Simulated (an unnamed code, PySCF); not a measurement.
# Timings for C6H2F2O: r²SCAN, CCSD(T) and more

C6H2F2O (SMILES C#CC(=C=O)C(F)=CF) has 11 atoms, and is taken here as neutral and with spin multiplicity 1. A run at the CCSD(T)/def2-SVP level (136 basis functions) finished in 36 s in the unnamed code, on 4 threads of an Arm Neoverse V1.

Neighbour distances: C–F 1.33 to 1.34 Å, C–O 1.16 Å, C–C 1.21 to 1.47 Å, C–H 1.07 to 1.09 Å. Single points, computed with the unnamed code. Hardware for each run: 4 threads of an Arm Neoverse V1.
- MP2 (def2-TZVPP, 307 functions; 9 frozen orbitals): 8.1 s; energy −503.79314 hartree, correlation energy −1.62019 hartree
- CCSD(T) (def2-SVP, 136 functions; 9 frozen orbitals): 36 s; energy −502.94271 hartree, correlation energy −1.37115 hartree

No ratio is drawn from the two times, since the runs differ in settings.

Another geometry was used too. Neighbour distances: C–F 1.34 to 1.35 Å, C–O 1.15 Å, C–C 1.20 to 1.46 Å, C–H 1.05 to 1.08 Å. NMR calculation, computed with PySCF 2.14.0 (with in-house routines). Settings: pcSseg-1 (163 functions); density fitting; continuum solvent, cyclohexane; PBE0. Result: mean C shielding 67.5 ppm, mean H shielding 26.02 ppm, HOMO–LUMO gap 4.62 eV.

Another geometry was used too. Neighbour distances: C–F 1.34 Å, C–O 1.16 Å, C–C 1.20 to 1.46 Å, C–H 1.05 to 1.08 Å. Single point, run with the unnamed code. Settings: def2-SVP (136 functions); no search from other starts. r²SCAN-D4 took 1.7 s on 4 threads of an Arm Neoverse V1. Result: energy −503.96075 hartree.

The CCSD(T)/def2-SVP run was launched with `dft run input.yaml --threads 4 --pin off --max-ram 7830MiB --events-out events.jsonl --progress --plain --runs-dir runs`.

Each time is the wall time of a single run on a shared host, where other jobs can slow it. The times of the unnamed code are those of a development build of December 2026. Unless noted, its times include a search for a lower state from other starts. Results belong to these settings; their convergence is not shown here.
